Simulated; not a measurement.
# What r²SCAN and CCSD(T) cost for K2GeAsH3

K2GeAsH3 has 7 atoms, and is taken here as neutral and with spin multiplicity 1. A run at the CCSD(T)/def2-SVP level (127 basis functions) finished in 52 s, on 2 threads of an Intel Xeon at 2.5 GHz (Skylake/Cascade Lake).

Neighbour distances include: Ge–As 2.59 Å, K–As 3.27 Å, K–Ge 3.30 to 3.42 Å, K–K 4.36 Å. Single points, run with an electronic-structure code. Each run used 2 threads of an Intel Xeon at 2.5 GHz (Skylake/Cascade Lake).

| Method | Basis | Energy (hartree) | Correlation energy (hartree) | HOMO–LUMO gap (eV) | Dipole (D) | Wall time | Notes |
| --- | --- | --- | --- | --- | --- | --- | --- |
| PBE0 | def2-TZVPD (207 functions) | −5513.67479 | – | 1.81 | 7.81 | 28 s | also forces |
| MP2 | def2-TZVPP (204 functions) | −5510.49931 | −0.87963 | – | – | 24 s | 28 frozen orbitals |
| CCSD(T) | def2-SVP (127 functions) | −5509.55946 | −0.63568 | – | – | 52 s | 28 frozen orbitals |

No ratio to PBE0/def2-TZVPD is drawn for MP2/def2-TZVPP or CCSD(T)/def2-SVP, since the runs differ in settings.

Another geometry was used too. Neighbour distances include: Ge–As 2.42 Å, K–As 3.47 Å, K–Ge 3.35 to 3.38 Å, K–K 3.56 Å. Single point, run with an electronic-structure code. Settings: def2-SVP (127 functions); no search from other starts. r²SCAN-D4 took 5.7 s on 2 threads of an Intel Xeon at 2.5 GHz (Skylake/Cascade Lake). Result: energy −5513.76299 hartree.

The CCSD(T)/def2-SVP run was launched with `dft run input.yaml --threads 2 --pin off --max-ram 4350MiB --events-out events.jsonl --progress --plain --runs-dir runs`.

Each time is the wall time of a single run on a host shared with other jobs, which makes it rough. The program was a development build of December 2026, and later builds may differ in speed. Unless noted, its times include a search for a lower state from other starts. Results belong to these settings; their convergence is not shown here.
